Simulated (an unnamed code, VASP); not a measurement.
# The cost of calculations on PtGa

The system is a crystal of composition PtGa. A run at the r²SCAN level (2 atoms, 5×5×5 k mesh) needed 1.5 s in the unnamed code, on 1 thread of an Intel Xeon Platinum 8488C (Sapphire Rapids).

Starting cell: 2 atoms, space group Pm-3m, edges of 3.090 Å, angles of 90°, 14.75 Å³ per atom. Relaxation of cell and atoms, computed with VASP 6.6.1. Settings: plane waves to 500 eV with PAW (Ga_d, Pt); a 14×14×14 k mesh; no spin polarisation; PBEsol. Result: relaxed volume 14.71 Å³/atom, no gap.

A busy host probably lengthened the run of PBEsol.

Another cell: 2 atoms, space group Pm-3m, edges of 3.342 Å, angles of 90°, 18.67 Å³ per atom. Single point with forces and stress, run with the unnamed code. Settings: plane waves to 500 eV with PAW; a 5×5×5 k mesh; no spin polarisation. r²SCAN took 1.5 s on 1 thread of an Intel Xeon Platinum 8488C (Sapphire Rapids). Result: no gap, pressure −22.9 GPa.

The r²SCAN run was launched with `dft run input.yaml --threads 1 --pin off --max-ram 2560MiB --backend cpu --events-out ev --progress --plain --runs-dir out`.

Times are wall-clock times, each measured once on a shared host, where other jobs can slow it. The unnamed code was a development build of December 2026, and later builds may differ in speed. The results hold for the settings shown, and need not be converged.
